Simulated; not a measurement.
# Timings for CH7AlClNSi: PBE, CCSD(T) and more

CH7AlClNSi (SMILES [NH2][AlH][CH]([SiH3])Cl) has 12 atoms, and is taken here as neutral and with spin multiplicity 1. A run at the CCSD(T)/def2-TZVPP level (286 basis functions) needed 2.9 min, on 4 threads of an Arm Neoverse V2. Every run below took under five minutes.

Neighbour distances include: C–Cl 1.81 Å, Al–N 1.76 Å, Si–C 1.88 Å, Al–C 1.97 Å. Single points, computed with an electronic-structure code. Hardware for each run: 4 threads of an Arm Neoverse V2.

| Method | Basis | Energy (hartree) | Correlation energy (hartree) | HOMO–LUMO gap (eV) | Dipole (D) | Wall time | Notes |
| --- | --- | --- | --- | --- | --- | --- | --- |
| PBE-D4 | def2-TZVPP (286 functions) | −1088.69955 | – | 4.72 | 1.18 | 2.8 s | also forces |
| r²SCAN-D4 | def2-TZVPP (286 functions) | −1089.15861 | – | 5.27 | 1.22 | 5.0 s | also forces |
| PBE0-D4 | def2-TZVPP (286 functions) | −1088.80023 | – | 6.75 | – | 3.9 s |  |
| ωB97M-V | def2-TZVPP (286 functions) | −1089.18626 | – | 10.56 | 1.19 | 15 s | also forces |
| ωB97X-V | def2-TZVPP (286 functions) | −1089.11627 | – | 10.99 | – | 10 s |  |
| B2PLYP | def2-TZVPP (286 functions) | −1088.84582 | – | – | – | 7.0 s | 17 frozen orbitals |
| MP2 | def2-QZVPP (534 functions) | −1087.73077 | −0.84669 | – | – | 22 s | 17 frozen orbitals |
| CCSD(T) | def2-TZVPP (286 functions) | −1087.73006 | −0.87984 | – | – | 2.9 min | 17 frozen orbitals |

At the same numerical settings on the same kind of machine, r²SCAN-D4/def2-TZVPP took about 1.8 times as long as PBE-D4/def2-TZVPP, and ωB97M-V/def2-TZVPP about 5.3 times. No ratio to PBE-D4/def2-TZVPP is drawn for the other higher levels, since the runs differ in settings.

The CCSD(T)/def2-TZVPP run was launched with `dft run in.yaml --threads 4 --pin off --events-out ev --progress --plain --max-ram 10444MiB`.

Each time is the wall time of a single run on a host shared with other jobs, which makes it rough. The program was a development build of December 2026, and later builds may differ in speed. Unless noted, its times include a search for a lower state from other starts. Results belong to these settings; their convergence is not shown here.
